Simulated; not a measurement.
# The cost of calculations on C4H7FGe

C4H7FGe (SMILES C=CC=[C](F)[GeH3]) has 13 atoms, and is taken here as neutral and with spin multiplicity 1. A run at the r²SCAN-D4/def2-SVP level (137 basis functions) took 6.3 s, on 2 threads of an AMD EPYC (Zen 3).

Neighbour distances include: Ge–C 1.95 Å, C–F 1.36 Å, C–C 1.33 to 1.44 Å, Ge–H 1.49 Å. Single points, computed with an electronic-structure code. Each one ran with 2 threads of an AMD EPYC (Zen 3).
- r²SCAN-D4 (def2-SVP, 137 functions; no search from other starts): 6.3 s; energy −2332.82205 hartree, HOMO–LUMO gap 4.08 eV
- HF (STO-3G, 50 functions): 0.96 s; energy −2303.42620 hartree

No ratio is drawn from the two times, since the runs differ in settings.

The r²SCAN-D4/def2-SVP run was launched with `dft run input.yaml --threads 2 --pin off --max-ram 5220MiB --events-out events.jsonl --progress --plain --runs-dir runs`.

Times are wall-clock times, each measured once on a host shared with other jobs, which makes it rough. The program was a development build of December 2026, and later builds may differ in speed. Unless noted, its times include a search for a lower state from other starts. The results hold for the settings shown, and need not be converged.
